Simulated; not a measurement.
C3O4: results and run times by method

C3O4 (SMILES O=C=O.[C-]#[O+].[C-]#[O+]) has 7 atoms, and is taken here as neutral and with spin multiplicity 1. A geometry optimisation at the B2PLYP/def2-TZVPP level (217 basis functions) took 25 min, on 4 threads of an Intel Xeon at 2.5 GHz (Skylake/Cascade Lake).

Neighbour distances at the start: C–O 1.14 to 1.18 Å. No bond of normal length joins CO2, CO and CO, which come within 3.14 Å. Geometry optimisations, run with an electronic-structure code.

Method     Basis                       Energy (hartree)  Dipole (D)  Wall time  Hardware                                                 Notes
PBE-D4     def2-SVP (98 functions)     −414.46313        0.52        41 s       4 threads, Intel Xeon at 2.5 GHz (Skylake/Cascade Lake)
r²SCAN-D4  def2-TZVPP (217 functions)  −415.18059        0.51        3.7 min    4 threads, Intel Xeon at 2.7 GHz
HF         6-31G* (105 functions)      −413.11224        0.26        2.9 min    4 threads, Intel Xeon at 2.5 GHz (Skylake/Cascade Lake)
B3LYP-D4   def2-TZVPP (217 functions)  −415.40149        0.38        3.1 min    4 threads, Intel Xeon at 2.7 GHz
PBE0-D4    def2-TZVPP (217 functions)  −414.93401        0.42        3.4 min    4 threads, Arm Neoverse N1
B2PLYP     def2-TZVPP (217 functions)  −415.13085        –           25 min     4 threads, Intel Xeon at 2.5 GHz (Skylake/Cascade Lake)  7 frozen orbitals

No ratio to PBE-D4/def2-SVP is drawn for the higher levels, since the runs differ in hardware or settings.

The B2PLYP/def2-TZVPP run was launched with:
    dft run input.yaml --threads 4 --pin off --max-ram 10240MiB --backend cpu --events-out ev --progress --plain --runs-dir out

Each time is the wall time of a single run on a shared host, where other jobs can slow it. The times of the program are those of a development build of December 2026. Unless noted, its times include a search for a lower state from other starts. The results hold for the settings shown, and need not be converged.
